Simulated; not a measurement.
# The cost of calculations on C4H2ClFN2

C4H2ClFN2 (SMILES Fc1nccc(Cl)n1) has 10 atoms, and is taken here as neutral and with spin multiplicity 1. A run at the CCSD(T)/def2-SVP level (126 basis functions) finished in 27 s, on 2 threads of an Arm Neoverse V2. Every run below took under a minute.

Neighbour distances include: C–Cl 1.73 Å, C–F 1.32 Å, C–N 1.32 to 1.34 Å, C–C 1.39 to 1.40 Å. Single points, computed with an electronic-structure code. Each run used 2 threads of an Arm Neoverse V2.

| Method | Basis | Energy (hartree) | Correlation energy (hartree) | HOMO–LUMO gap (eV) | Dipole (D) | Wall time | Notes |
| --- | --- | --- | --- | --- | --- | --- | --- |
| PBE0 | def2-SVPD (186 functions) | −822.24541 | – | 6.41 | 3.34 | 6.9 s | also forces |
| MP2 | def2-TZVPP (287 functions) | −822.05583 | −1.43252 | – | – | 10 s | 12 frozen orbitals |
| CCSD(T) | def2-SVP (126 functions) | −821.25185 | −1.21092 | – | – | 27 s | 12 frozen orbitals |

No ratio to PBE0/def2-SVPD is drawn for MP2/def2-TZVPP or CCSD(T)/def2-SVP, since the runs differ in settings.

Another geometry was used too. Neighbour distances include: C–Cl 1.71 Å, C–F 1.32 Å, C–N 1.31 to 1.33 Å, C–C 1.39 Å. Single point, run with an electronic-structure code. Settings: def2-SVP (126 functions); no search from other starts. r²SCAN-D4 took 2.4 s on 2 threads of an Arm Neoverse V2. Result: energy −822.54569 hartree.

The CCSD(T)/def2-SVP run was launched with `dft run input.yaml --threads 2 --pin off --max-ram 4350MiB --events-out events.jsonl --progress --plain --runs-dir runs`.

Each time is the wall time of a single run on a shared host, where other jobs can slow it. The program was a development build of December 2026, and later builds may differ in speed. Unless noted, its times include a search for a lower state from other starts. Results belong to these settings; their convergence is not shown here.
